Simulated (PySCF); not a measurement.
# C4H4ClNO: results and run times by method

C4H4ClNO (SMILES Cc1conc1Cl) has 11 atoms, and is taken here as neutral and with spin multiplicity 1. A TDDFT calculation at the B3LYP/def2-SVPD level (182 basis functions) needed 39 s in PySCF, on 1 thread of an Arm Neoverse N1. Every run below took under a minute.

Neighbour distances include: C–Cl 1.68 Å, N–O 1.28 Å, C–O 1.36 Å, C–N 1.33 Å. TDDFT calculation with polarisability and fields on a grid, computed with PySCF 2.14.0 (with in-house routines). Settings: def2-SVPD (182 functions); density fitting. B3LYP (5 singlets and 2 triplets) took 39 s on 1 thread of an Arm Neoverse N1. Result: lowest singlet excitation 5.99 eV, HOMO–LUMO gap 6.73 eV.

The geometry is the same as above. NMR calculation with field gradients and fields on a grid, run with PySCF 2.14.0 (with in-house routines). Settings: pcSseg-1 (146 functions); density fitting. PBE0 took 30 s on 1 thread of an Arm Neoverse N1. Result: mean C shielding 66.0 ppm, mean H shielding 26.82 ppm, HOMO–LUMO gap 7.32 eV.

Times are wall-clock times, each measured once on a host shared with other jobs, which makes it rough. The results hold for the settings shown, and need not be converged.
